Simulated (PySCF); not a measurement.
# Timings for C3H5F2NOSi: KT3 and PBE0

C3H5F2NOSi (SMILES N#C[SiH2]OCC(F)F) has 13 atoms, and is taken here as neutral and with spin multiplicity 1. A TDDFT calculation at the PBE0/def2-SVPD level (213 basis functions) took 52 s in PySCF, on 1 thread of an Arm Neoverse V1.

Neighbour distances include: Si–O 1.62 Å, Si–C 1.88 Å, C–F 1.35 Å, C–O 1.39 Å. TDDFT calculations with polarisability, computed with PySCF 2.14.0 (with in-house routines). Settings: def2-SVPD (213 functions); density fitting. Hardware for each run: 1 thread of an Arm Neoverse V1.

| Method | Lowest singlet excitation (eV) | HOMO–LUMO gap (eV) | Wall time | Notes |
| --- | --- | --- | --- | --- |
| KT3 | 5.83 | 5.77 | 46 s | 3 singlets and 5 triplets |
| PBE0 | 6.67 | 8.09 | 52 s | 6 singlets and 2 triplets; also fields on a grid |

No ratio is drawn from the two times, since the runs differ in settings.

Each time is the wall time of a single run on a shared host, where other jobs can slow it. The results hold for the settings shown, and need not be converged.
